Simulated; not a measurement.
# How long does PBE0 take for Na2Au2?

Na2Au2 has 4 atoms, and is taken here with a charge of −1 and with spin multiplicity 2. A run at the PBE0-D4/def2-SVPD level (106 basis functions) finished in 5.3 s, on 4 threads of an Intel Xeon 6975P-C (Granite Rapids). Every run below took under a minute.

Neighbour distances: Na–Au 2.84 Å, Na–Na 3.44 Å. Single points, computed with an electronic-structure code. Settings: unrestricted; core potential. Hardware for each run: 4 threads of an Intel Xeon 6975P-C (Granite Rapids).

| Method | Basis | Energy (hartree) | Wall time | Notes |
| --- | --- | --- | --- | --- |
| LDA | def2-TZVPPD | −594.15934 | 5.0 s |  |
| PBE-D4 | def2-TZVPPD | −596.08705 | 10 s |  |
| r²SCAN-D4 | def2-TZVPPD | −596.27985 | 11 s |  |
| B3LYP-D4 | def2-TZVPPD | −596.36354 | 9.1 s |  |
| PBE0-D4 | def2-SVPD (106 functions) | −595.87695 | 5.3 s |  |
| ωB97M-V | def2-TZVPPD | −595.98610 | 15 s |  |
| B2PLYP | def2-TZVPPD | −595.81078 | 9.1 s | 2 frozen orbitals |

No ratio to PBE-D4/def2-TZVPPD is drawn for the higher levels, because of different settings or searches for a lower state.

The PBE0-D4/def2-SVPD run was launched with `dft run input.yaml --threads 4 --pin off --max-ram 10240MiB --backend cpu --events-out ev --progress --plain --runs-dir out`.

Each time is the wall time of a single run on a host shared with other jobs, which makes it rough. The times of the program are those of a development build of December 2026. Unless noted, its times include a search for a lower state from other starts. The results hold for the settings shown, and need not be converged.
